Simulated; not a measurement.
# SiH2SO2Cl at 9 levels of theory: results, times and hardware

SiH2SO2Cl has 7 atoms, and is taken here with a charge of +1 and with spin multiplicity 1. A run at the CCSD(T)/def2-SVP level (92 basis functions) finished in 74 s, on 1 thread of an Arm Neoverse V2. Every run below took under five minutes.

Neighbour distances: Si–Cl 2.05 Å, Si–S 2.10 Å, Si–O 1.62 to 1.63 Å, O–H 0.96 Å. Single points, computed with an electronic-structure code. Settings: def2-SVP (92 functions). Hardware for each run: 1 thread of an Arm Neoverse V2.

| Method | Energy (hartree) | Correlation energy (hartree) | HOMO–LUMO gap (eV) | Wall time | Notes |
| --- | --- | --- | --- | --- | --- |
| PBE | −1298.14251 | – | – | 14 s |  |
| revPBE | −1298.53535 | – | – | 12 s |  |
| r²SCAN | −1298.64425 | – | – | 31 s |  |
| HF | −1296.12115 | – | 8.17 | 5.4 s |  |
| B3LYP | −1298.83711 | – | 1.08 | 14 s |  |
| PBE0 | −1298.21760 | – | 1.46 | 14 s |  |
| ωB97X | −1298.72758 | – | 5.69 | 72 s |  |
| MP2 | −1296.81603 | −0.69488 | – | 11 s | 17 frozen orbitals |
| CCSD(T) | −1296.88883 | −0.76768 | – | 74 s | 17 frozen orbitals |

No ratio to PBE is drawn for the higher levels, because of different settings or searches for a lower state. MP2 gives 91 % of the correlation energy of CCSD(T). The T1 diagnostic reaches 0.073, so coupled cluster is less dependable here than usual.

The CCSD(T) run was launched with `dft run in.yaml --threads 1 --pin off --max-ram 2610MiB --events-out events.jsonl --progress --plain --runs-dir runs`.

Each time is the wall time of a single run on a host shared with other jobs, which makes it rough. The program was a development build of December 2026, and later builds may differ in speed. Unless noted, its times include a search for a lower state from other starts. Results belong to these settings; their convergence is not shown here.
